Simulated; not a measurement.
Timings for C4H11B: r²SCAN and PBE0

C4H11B (SMILES CCB(C)C) has 16 atoms, and is taken here as neutral and with spin multiplicity 3, which need not be its ground state. A run at the PBE0/def2-SVPD level (188 basis functions) finished in 27 s, on 2 threads of an Intel Xeon at 2.7 GHz. Every run below took under a minute.

Neighbour distances: C–C 1.53 Å, B–C 1.57 to 1.58 Å, C–H 1.10 to 1.11 Å. Single point, run with an electronic-structure code. Settings: def2-SVPD (188 functions); unrestricted. PBE0 took 27 s on 2 threads of an Intel Xeon at 2.7 GHz. Result: energy −183.34493 hartree.

Another geometry was used too. Neighbour distances: C–C 1.53 Å, B–C 1.58 Å, C–H 1.09 to 1.10 Å. Single point, run with an electronic-structure code. Settings: def2-SVP (125 functions); unrestricted; no search from other starts. r²SCAN-D4 took 6.0 s on 2 threads of an Intel Xeon at 2.7 GHz. Result: energy −183.45585 hartree.

The PBE0/def2-SVPD run was launched with:
    dft run input.yaml --threads 2 --pin off --max-ram 4350MiB --events-out events.jsonl --progress --plain --runs-dir runs

Each time is the wall time of a single run on a shared host, where other jobs can slow it. The times of the program are those of a development build of December 2026. Unless noted, its times include a search for a lower state from other starts. Results belong to these settings; their convergence is not shown here.
